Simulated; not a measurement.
# How long does CCSD(T) take for C3H12B2N2?

C3H12B2N2 (SMILES CBNB(C)NC) has 19 atoms, and is taken here as neutral and with spin multiplicity 1. A run at the CCSD(T)/def2-SVP level (158 basis functions) needed 54 s, on 4 threads of an Arm Neoverse V1. Every run below took under a minute.

Neighbour distances include: C–N 1.45 Å, B–N 1.42 to 1.46 Å, B–C 1.58 to 1.59 Å, N–H 1.02 to 1.03 Å. Single points, computed with an electronic-structure code. Hardware for each run: 4 threads of an Arm Neoverse V1.

| Method | Basis | Energy (hartree) | Correlation energy (hartree) | Wall time | Notes |
| --- | --- | --- | --- | --- | --- |
| MP2 | def2-TZVPP (385 functions) | −280.25282 | −1.15350 | 11 s | 7 frozen orbitals |
| CCSD(T) | def2-SVP (158 functions) | −279.84598 | −1.05184 | 54 s | 7 frozen orbitals |

No ratio is drawn from the two times, since the runs differ in settings.

Another geometry was used too. Neighbour distances include: C–N 1.44 Å, B–N 1.40 to 1.44 Å, B–C 1.59 Å, N–H 1.01 Å. Single point, run with an electronic-structure code. Settings: def2-SVP (158 functions); no search from other starts. r²SCAN-D4 took 2.4 s on 4 threads of an Arm Neoverse V1. Result: energy −280.49803 hartree.

The CCSD(T)/def2-SVP run was launched with `dft run input.yaml --threads 4 --pin off --max-ram 7830MiB --events-out events.jsonl --progress --plain --runs-dir runs`.

Each time is the wall time of a single run on a shared host, where other jobs can slow it. The times of the program are those of a development build of December 2026. Unless noted, its times include a search for a lower state from other starts. The results hold for the settings shown, and need not be converged.
